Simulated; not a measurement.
# C2H4ClKSi: results and run times by method

C2H4ClKSi has 9 atoms, and is taken here as neutral and with spin multiplicity 1. A run at the r²SCAN-D4/def2-SVP level (108 basis functions) finished in 4.8 s, on 2 threads of an Intel Xeon at 2.5 GHz (Skylake/Cascade Lake). Every run below took under ten seconds.

Neighbour distances include: K–Si 3.09 Å, K–C 2.86 to 3.32 Å, C–Cl 1.76 Å, Si–C 1.85 Å. No bond of normal length joins C2H2ClKSi, H and H, which come within 0.79 Å. Single points, run with an electronic-structure code. Each one ran with 2 threads of an Intel Xeon at 2.5 GHz (Skylake/Cascade Lake).

| Method | Basis | Energy (hartree) | Wall time | Notes |
| --- | --- | --- | --- | --- |
| r²SCAN-D4 | def2-SVP (108 functions) | −1427.59455 | 4.8 s | no search from other starts |
| HF | STO-3G (45 functions) | −1410.22452 | 1.1 s |  |

No cost ratio is given, since the runs differ in settings.

The r²SCAN-D4/def2-SVP run was launched with `dft run input.yaml --threads 2 --pin off --max-ram 4350MiB --events-out events.jsonl --progress --plain --runs-dir runs`.

Times are wall-clock times, each measured once on a host shared with other jobs, which makes it rough. The times of the program are those of a development build of December 2026. Unless noted, its times include a search for a lower state from other starts. Results belong to these settings; their convergence is not shown here.
